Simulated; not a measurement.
The cost of calculations on Si2NH6

Si2NH6 has 9 atoms, and is taken here with a charge of −1 and with spin multiplicity 1. A run at the CCSD(T)/def2-TZVPPD level (235 basis functions) finished in 1.7 min, on 2 threads of an Arm Neoverse V1. Every run below took under five minutes.

Neighbour distances: Si–N 1.93 to 1.94 Å, Si–H 1.53 to 1.55 Å, N–H 1.01 to 1.02 Å. Single points, run with an electronic-structure code. Settings: def2-TZVPPD (235 functions). Each run used 2 threads of an Arm Neoverse V1.

Method     Energy (hartree)  Correlation energy (hartree)  HOMO–LUMO gap (eV)  Wall time  Notes
PBE-D4     −637.01952        –                             –                   3.3 s
r²SCAN-D4  −637.29632        –                             –                   7.0 s
B3LYP-D4   −637.45220        –                             –                   4.4 s
PBE0-D4    −637.07836        –                             4.30                4.6 s
ωB97M-V    −637.31018        –                             –                   17 s
CCSD(T)    −636.38494        −0.56384                      –                   1.7 min    11 frozen orbitals

With matching settings and hardware, r²SCAN-D4 took about 2.2 times as long as PBE-D4, ωB97M-V about 5.1 times and CCSD(T) about 32 times.

The CCSD(T) run was launched with:
    dft run in.yaml --threads 2 --pin off --events-out ev --progress --plain --max-ram 4352MiB

Times are wall-clock times, each measured once on a host shared with other jobs, which makes it rough. The program was a development build of December 2026, and later builds may differ in speed. Unless noted, its times include a search for a lower state from other starts. The results hold for the settings shown, and need not be converged.
